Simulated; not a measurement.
What r²SCAN and CCSD(T) cost for CH4O2Se

CH4O2Se (SMILES OCO[SeH]) has 8 atoms, and is taken here as neutral and with spin multiplicity 1. A run at the CCSD(T)/def2-TZVP level (165 basis functions) took 76 s, on 2 threads of an Arm Neoverse V1. Every run below took under five minutes.

Neighbour distances include: Se–O 1.83 Å, C–O 1.38 to 1.40 Å, Se–H 1.47 Å, O–H 0.97 Å. Single points, computed with an electronic-structure code. Each one ran with 2 threads of an Arm Neoverse V1.

Method     Basis                    Energy (hartree)  Wall time  Notes
r²SCAN-D4  def2-SVP (94 functions)  −2591.92612       1.6 s      no search from other starts
HF         STO-3G (37 functions)    −2560.92039       0.18 s

No cost ratio is given, since the runs differ in settings.

Another geometry was used too. Neighbour distances include: Se–O 1.84 Å, C–O 1.39 to 1.41 Å, Se–H 1.48 Å, O–H 0.97 Å. Single point, computed with an electronic-structure code. Settings: def2-TZVP (165 functions). CCSD(T) (12 frozen orbitals) took 76 s on 2 threads of an Arm Neoverse V1. Result: energy −2590.77283 hartree, correlation energy −0.96937 hartree.

The CCSD(T)/def2-TZVP run was launched with:
    dft run input.yaml --threads 2 --pin off --max-ram 4350MiB --events-out events.jsonl --progress --plain --runs-dir runs

Each time is the wall time of a single run on a shared host, where other jobs can slow it. The program was a development build of December 2026, and later builds may differ in speed. Unless noted, its times include a search for a lower state from other starts. Results belong to these settings; their convergence is not shown here.
